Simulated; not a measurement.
# What HF and r²SCAN cost for C4H10CaO

C4H10CaO has 16 atoms, and is taken here as neutral and with spin multiplicity 1. A run at the r²SCAN-D4/def2-SVP level (144 basis functions) took 14 s, on 2 threads of an AMD EPYC (Zen 3).

Neighbour distances include: Ca–O 1.91 Å, Ca–C 2.77 Å, C–O 1.37 Å, C–C 1.52 to 1.55 Å. Single points, run with an electronic-structure code. Hardware for each run: 2 threads of an AMD EPYC (Zen 3).

| Method | Basis | Energy (hartree) | Wall time | Notes |
| --- | --- | --- | --- | --- |
| r²SCAN-D4 | def2-SVP (144 functions) | −910.81814 | 14 s | no search from other starts |
| HF | STO-3G (48 functions) | −899.11472 | 2.3 s |  |

No cost ratio is given, since the runs differ in settings.

The r²SCAN-D4/def2-SVP run was launched with `dft run input.yaml --threads 2 --pin off --max-ram 4350MiB --events-out events.jsonl --progress --plain --runs-dir runs`.

Times are wall-clock times, each measured once on a shared host, where other jobs can slow it. The times of the program are those of a development build of December 2026. Unless noted, its times include a search for a lower state from other starts. Results belong to these settings; their convergence is not shown here.
